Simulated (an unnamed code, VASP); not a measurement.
# Sr2FeO3F: results and run times by method

The system is a crystal of composition Sr2FeO3F. A run at the r²SCAN level (14 atoms, 7×7×2 k mesh) took 44 min in VASP, with 1 MPI rank on an Intel Xeon Platinum 8259CL (Cascade Lake).

Cell: 14 atoms, space group P4/nmm, edges of 3.864, 3.864 and 13.168 Å, angles of 90°, 14.05 Å³ per atom. Single point with forces, stress and fields on a grid, computed with VASP 6.6.1. Settings: plane waves to 520 eV with PAW (F, Fe, O, Sr_sv); a 7×7×2 k mesh; no spin polarisation. r²SCAN took 44 min with 1 MPI rank on an Intel Xeon Platinum 8259CL (Cascade Lake). Result: no gap, pressure −7.7 GPa, largest force 1.110 eV/Å.

The forces show that the atoms are well away from equilibrium. The time of r²SCAN includes a first step with PBE, which took 12 min.

Another cell: 14 atoms, space group P4/nmm, edges of 3.905, 3.905 and 13.307 Å, angles of 90°, 14.50 Å³ per atom. Single point with forces, stress, bands on a path, DOS, populations and fields on a grid, computed with the unnamed code. Settings: plane waves to 420 eV with PAW; a 9×9×3 k mesh; no spin polarisation; started from an earlier run; PBE. Result: no gap, pressure −7.8 GPa, largest force 1.029 eV/Å.

The forces show that the atoms are well away from equilibrium.

Each step of the r²SCAN run was launched with `mpirun -np 1 vasp_std > vasp.out`.

Times are wall-clock times, each measured once on a shared host, where other jobs can slow it. Results belong to these settings; their convergence is not shown here.
